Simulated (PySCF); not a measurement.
# EuNH3Cl3: results and run times by method

EuNH3Cl3 has 8 atoms, and is taken here with a charge of −1 and with spin multiplicity 1. A run at the B3LYP level (114 basis functions) finished in 8.0 s in PySCF, on 2 threads of an Arm Neoverse V1, building on an earlier run. Every run below took under ten seconds.

Neighbour distances: Eu–Cl 2.74 Å, Eu–N 2.69 Å, N–H 1.02 Å. Single points with forces, computed with PySCF 2.14.0. Settings: Eu lcecp-0-SVP with ECP53, Cl def2-SVP, N def2-SVP, H def2-SVP (114 functions); density fitting; 7 f electrons in the core, outside the multiplicity; started from an earlier run. Each run used 2 threads of an Arm Neoverse V1.

| Method | Energy (hartree) | HOMO–LUMO gap (eV) | Wall time |
| --- | --- | --- | --- |
| BP86 | −1466.59910 | 4.26 | 8.3 s |
| B3LYP | −1466.47677 | 5.41 | 8.0 s |

No ratio is drawn from the two times, because of a start from an earlier run.

The B3LYP run was launched with `OMP_NUM_THREADS=2 python run.py`.

Times are wall-clock times, each measured once on a host shared with other jobs, which makes it rough. The results hold for the settings shown, and need not be converged.
